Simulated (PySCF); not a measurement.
# The cost of calculations on C6H10OP2

C6H10OP2 (SMILES CP(CP)c1ccco1) has 19 atoms, and is taken here as neutral and with spin multiplicity 1. An NMR calculation at the PBE0/pcSseg-1 level (217 basis functions) needed 32 s in PySCF, on 1 thread of an Arm Neoverse V2.

Neighbour distances include: C–P 1.82 to 1.86 Å, C–O 1.34 to 1.36 Å, C–C 1.36 to 1.43 Å, P–H 1.43 Å. NMR calculations, computed with PySCF 2.14.0 (with in-house routines). Settings: pcSseg-1 (217 functions); density fitting. Hardware for each run: 1 thread of an Arm Neoverse V2.

| Method | Mean C shielding (ppm) | Mean H shielding (ppm) | HOMO–LUMO gap (eV) | Wall time | Notes |
| --- | --- | --- | --- | --- | --- |
| KT2 | 91.7 | 27.88 | 4.20 | 45 s |  |
| PBE0 | 86.7 | 27.76 | 6.16 | 32 s | continuum solvent, dichloromethane |

No ratio is drawn from the two times, since the runs differ in settings.

Times are wall-clock times, each measured once on a host shared with other jobs, which makes it rough. Results belong to these settings; their convergence is not shown here.
